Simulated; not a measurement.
# ScAgSe2: results and run times by method

The system is a crystal of composition ScAgSe2. A relaxation of cell and atoms at the r²SCAN+rVV10 level (8 atoms, 6×6×6 k mesh) needed 3.3 min, on 4 threads of an Arm Neoverse V1.

Starting cell: 8 atoms, space group I-42d, edges of 7.355 Å, angles of 132.4°, 132.4° and 69.6°, 26.60 Å³ per atom. Relaxation of cell and atoms, computed with an electronic-structure code. Settings: plane waves to 500 eV with PAW; a 6×6×6 k mesh; no spin polarisation. r²SCAN+rVV10 took 3.3 min on 4 threads of an Arm Neoverse V1. Result: relaxed volume 27.20 Å³/atom, gap 1.87 eV.

Starting cell: 8 atoms, space group I-42d, edges of 6.823 Å, angles of 131.5°, 131.5° and 71.1°, 21.83 Å³ per atom. Relaxation of cell and atoms, run with an electronic-structure code. Further output: fields on a grid. Settings: plane waves to 420 eV with PAW; a 6×6×6 k mesh; no spin polarisation. PBEsol took 94 s on 4 threads of an Arm Neoverse V1. Result: relaxed volume 26.60 Å³/atom, gap 1.54 eV.

The r²SCAN+rVV10 run was launched with `dft run input.yaml --threads 4 --pin off --max-ram 4608MiB --backend cpu --events-out ev --progress --plain --runs-dir out`.

Times are wall-clock times, each measured once on a shared host, where other jobs can slow it. The program was a development build of December 2026, and later builds may differ in speed. Gaps are read on the k mesh, which can miss the band edges. Results belong to these settings; their convergence is not shown here.
